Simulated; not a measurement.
# The cost of calculations on CH2BClF2

CH2BClF2 (SMILES FBC(F)Cl) has 7 atoms, and is taken here as neutral and with spin multiplicity 3, which need not be its ground state. A run at the r²SCANh/def2-SVPD level (129 basis functions) finished in 12 s, on 2 threads of an Arm Neoverse V1.

Neighbour distances include: C–Cl 1.80 Å, C–F 1.36 Å, B–F 1.32 Å, B–C 1.58 Å. Single point with forces, computed with an electronic-structure code. Settings: def2-SVPD (129 functions); unrestricted. r²SCANh took 12 s on 2 threads of an Arm Neoverse V1. Result: energy −723.40205 hartree, dipole 1.53 D.

Another geometry was used too. Neighbour distances include: C–Cl 1.81 Å, C–F 1.36 Å, B–F 1.42 Å, B–C 1.59 Å. The geometry need not be a minimum. Single point with forces, run with an electronic-structure code. Settings: STO-3G (31 functions); restricted open-shell. ωB97X-V took 5.5 s on 2 threads of an Arm Neoverse V1. Result: energy −715.08390 hartree, dipole 2.08 D.

The r²SCANh/def2-SVPD run was launched with `dft run in.yaml --threads 2 --pin off --events-out ev --progress --plain --max-ram 4352MiB`.

Times are wall-clock times, each measured once on a shared host, where other jobs can slow it. The program was a development build of December 2026, and later builds may differ in speed. Unless noted, its times include a search for a lower state from other starts. The results hold for the settings shown, and need not be converged.
